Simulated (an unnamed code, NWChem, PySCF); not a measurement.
C2H9BOSi: results and run times by method

C2H9BOSi has 14 atoms, and is taken here as neutral and with spin multiplicity 1.

Neighbour distances include: Si–O 1.67 Å, B–O 1.37 Å, B–C 1.58 Å, Si–H 1.49 Å. Single points, run with the unnamed code. Each run used one NVIDIA H100 GPU and 2 threads of an AMD EPYC 7R13 (Zen 3).

Method     Basis       Energy (hartree)  Dipole (D)  Wall time  Notes
PBE-D4     def2-TZVPP  −470.98317        0.51        1.6 s      also forces
r²SCAN-D4  def2-TZVPP  −471.24444        0.53        1.9 s      also forces
B3LYP-D4   def2-TZVPP  −471.43005        0.57        1.9 s      also forces
PBE0-D4    def2-QZVPP  −471.05991        0.56        2.8 s      also forces
ωB97M-V    def2-QZVPP  −471.28115        0.57        4.4 s      also forces
PBE-QIDH   def2-TZVPP  −470.92515        –           2.0 s
MP2        def2-QZVPP  −470.54091        –           2.9 s
CCSD(T)    def2-QZVPP  −470.62232        –           1.9 min

No ratio to PBE-D4/def2-TZVPP is drawn for the higher levels, because of different settings or a GPU on a shared host.

Another geometry was used too. Neighbour distances include: Si–O 1.65 Å, B–O 1.37 Å, B–C 1.57 to 1.58 Å, Si–H 1.48 to 1.49 Å. Single points, run with PySCF 2.14.0. Settings: density fitting. Each run used 2 threads of an AMD EPYC 9R45 (Zen 5).

Method     Basis                       Energy (hartree)  Correlation energy (hartree)  HOMO–LUMO gap (eV)  Dipole (D)  Notes
PBE-D4     def2-TZVPP (292 functions)  −470.98335        –                             5.91                0.62
r²SCAN-D4  def2-TZVPP (292 functions)  −471.24580        –                             6.63                0.65
ωB97M-V    def2-TZVPP (292 functions)  −471.26325        –                             12.15               0.66
PBE-QIDH   def2-TZVPP (292 functions)  −470.92687        –                             –                   –           9 frozen orbitals
MP2        def2-TZVPP (292 functions)  −470.46700        −0.81483                      –                   –           9 frozen orbitals
CCSD(T)    def2-TZVP (215 functions)   −470.52939        −0.87976                      –                   –           9 frozen orbitals

Neighbour distances include: Si–O 1.65 Å, B–O 1.37 Å, B–C 1.57 to 1.58 Å, Si–H 1.48 to 1.49 Å. Single points with forces, computed with NWChem 7.3.0. Hardware for each run: 1 thread of an Intel Xeon Platinum 8375C (Ice Lake).

Method  Basis                    Energy (hartree)  Correlation energy (hartree)  HOMO–LUMO gap (eV)  Dipole (D)  Notes
B3LYP   6-31G* (92 functions)    −471.29337        –                             8.05                0.72
MP2     pcseg-1 (119 functions)  −470.13843        −0.64840                      –                   –           9 frozen orbitals

The CCSD(T)/def2-TZVP run was launched with:
    python input.py

Each time is the wall time of a single run on a host shared with other jobs, which makes it rough. Other jobs may have used the GPU too. The times of the unnamed code are those of a development build of December 2026. Unless noted, its times include a search for a lower state from other starts. Results belong to these settings; their convergence is not shown here.
